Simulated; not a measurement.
# CH3ClFOV: results and run times by method

CH3ClFOV (SMILES [CH3][V](=[O])([F])[Cl]) has 8 atoms, and is taken here as neutral and with spin multiplicity 1. A run at the CCSD(T)/def2-TZVPP level (241 basis functions) took 7.2 min, on 4 threads of an Arm Neoverse N1. Every run below took under ten minutes.

Neighbour distances include: V–Cl 2.14 Å, V–F 1.72 Å, V–O 1.55 Å, V–C 1.99 Å. Single points, run with an electronic-structure code. Each run used 4 threads of an Arm Neoverse N1.

| Method | Basis | Energy (hartree) | Correlation energy (hartree) | HOMO–LUMO gap (eV) | Dipole (D) | Wall time | Notes |
| --- | --- | --- | --- | --- | --- | --- | --- |
| LDA | def2-TZVPP (241 functions) | −1614.32612 | – | 3.07 | – | 2.8 s |  |
| BLYP-D4 | def2-TZVPP (241 functions) | −1619.49820 | – | 3.17 | – | 5.5 s |  |
| B97M-V | def2-TZVPP (241 functions) | −1619.04931 | – | 3.76 | – | 18 s |  |
| r²SCAN-D4 | def2-TZVPP (241 functions) | −1619.31763 | – | 3.59 | 1.96 | 11 s | also forces |
| HSE06-D4 | def2-TZVPP (241 functions) | −1618.82878 | – | 4.96 | – | 7.5 s |  |
| PBE0-D4 | def2-TZVPP (241 functions) | −1618.85408 | – | 5.75 | – | 6.5 s |  |
| r²SCANh-D4 | def2-TZVPP (241 functions) | −1619.27083 | – | 4.56 | – | 12 s |  |
| B2PLYP | def2-TZVPP (241 functions) | −1619.03939 | – | – | – | 18 s | 13 frozen orbitals |
| MP2 | def2-QZVPP (424 functions) | −1618.07076 | −1.61403 | – | – | 48 s | 13 frozen orbitals |
| RPA@PBE | def2-TZVPP (241 functions) | −1618.49655 | −2.19975 | – | – | 16 s | 13 frozen orbitals |
| CCSD(T) | def2-TZVPP (241 functions) | −1617.95103 | −1.53432 | – | – | 7.2 min | 13 frozen orbitals |

On like hardware and at like settings, B2PLYP/def2-TZVPP took about 6.2 times as long as LDA/def2-TZVPP, RPA@PBE/def2-TZVPP about 5.5 times and CCSD(T)/def2-TZVPP about 150 times. No ratio to LDA/def2-TZVPP is drawn for r²SCAN-D4/def2-TZVPP or MP2/def2-QZVPP, since the runs differ in settings.

The CCSD(T)/def2-TZVPP run was launched with `dft run in.yaml --threads 4 --pin off --events-out ev --progress --plain --max-ram 10444MiB`.

Times are wall-clock times, each measured once on a host shared with other jobs, which makes it rough. The program was a development build of December 2026, and later builds may differ in speed. Unless noted, its times include a search for a lower state from other starts. Results belong to these settings; their convergence is not shown here.
